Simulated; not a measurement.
# CoPb31Se32 at 2 levels of theory: results, times and hardware

The system is a supercell of composition CoPb31Se32 with a charge of −1 per cell. A run at the HSE06 level (64 atoms, 1×1×1 shifted k mesh) took 78 s, on one NVIDIA GB200 GPU and 8 threads of an Arm Neoverse V2. Every run below took under five minutes.

Cell: 64 atoms, edges of 12.200 Å, angles of 90°, 28.37 Å³ per atom. Single point with forces, populations and analysis of states, run with an electronic-structure code. Settings: plane waves to 420 eV with PAW; a 1×1×1 shifted k mesh; no spin polarisation; symmetry off. HSE06 took 78 s on one NVIDIA GB200 GPU and 8 threads of an Arm Neoverse V2. Result: gap 1.47 eV, largest force 0.889 eV/Å.

The forces show that the atoms are well away from equilibrium.

Starting cell: 64 atoms, edges of 12.200 Å, angles of 90°, 28.37 Å³ per atom. Its atoms' positions may differ from those above. Relaxation of the atoms, computed with an electronic-structure code. Further output: populations. Settings: plane waves to 420 eV with PAW; a 1×1×1 shifted k mesh; no spin polarisation; symmetry off. PBEsol took 26 s on one NVIDIA GB200 GPU and 8 threads of an Arm Neoverse V2. Result: gap 0.27 eV.

The HSE06 run was launched with `dft run in.yaml --threads 8 --pin off --max-ram 118750MiB --runs-dir r --events-out ev --progress --plain --backend cuda --devices 0, --max-vram 170GiB`.

Each time is the wall time of a single run on a shared host, where other jobs can slow it. Other jobs may have used the GPU too. The times of the program are those of a development build of December 2026. Gaps lie between the cell's highest filled and lowest empty level on the k mesh. The results hold for the settings shown, and need not be converged.
